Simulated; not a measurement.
# Timings for LiBeNO3: HF and r²SCAN

LiBeNO3 has 6 atoms, and is taken here as neutral and with spin multiplicity 1. A run at the r²SCAN-D4/def2-SVP level (74 basis functions) took 1.4 s, on 2 threads of an Arm Neoverse V2. Every run below took under ten seconds.

Neighbour distances include: N–O 1.24 to 1.27 Å, Be–O 1.59 to 1.61 Å, Be–N 1.80 Å, Li–O 1.79 to 2.42 Å. Single points, computed with an electronic-structure code. Hardware for each run: 2 threads of an Arm Neoverse V2.
- r²SCAN-D4 (def2-SVP, 74 functions; no search from other starts): 1.4 s; energy −302.17855 hartree
- HF (STO-3G, 30 functions): 0.12 s; energy −296.92513 hartree

No cost ratio is given, since the runs differ in settings.

The r²SCAN-D4/def2-SVP run was launched with `dft run input.yaml --threads 2 --pin off --max-ram 4350MiB --events-out events.jsonl --progress --plain --runs-dir runs`.

Each time is the wall time of a single run on a host shared with other jobs, which makes it rough. The program was a development build of December 2026, and later builds may differ in speed. Unless noted, its times include a search for a lower state from other starts. The results hold for the settings shown, and need not be converged.
